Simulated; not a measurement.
# How long does r²SCAN take for Ag35?

The system is a supercell of composition Ag35. A run at the r²SCAN level (35 atoms, 2×2×2 k mesh) took 3.6 s, on one NVIDIA H100 GPU and 2 threads of an AMD EPYC 7R13 (Zen 3).

Cell: 35 atoms, edges of 8.801, 8.801 and 11.734 Å, angles of 60°, 18.36 Å³ per atom. Single points with forces, run with an electronic-structure code. Settings: a 2×2×2 k mesh; no spin polarisation. Hardware for each run: one NVIDIA H100 GPU and 2 threads of an AMD EPYC 7R13 (Zen 3).
- LDA (plane waves to 420 eV with PAW (an earlier set)): 2.9 s; no gap, largest force 0.105 eV/Å
- PBEsol (plane waves to 420 eV with PAW (an earlier set)): 2.9 s; no gap, largest force 0.064 eV/Å
- r²SCAN (plane waves to 500 eV with PAW (an earlier set)): 3.6 s; no gap, largest force 0.025 eV/Å

No ratio to LDA is drawn for r²SCAN, since the runs differ in settings.

Times are wall-clock times, each measured once on a shared host, where other jobs can slow it. Other jobs may have used the GPU too. The times of the program are those of a development build of December 2026. The results hold for the settings shown, and need not be converged.
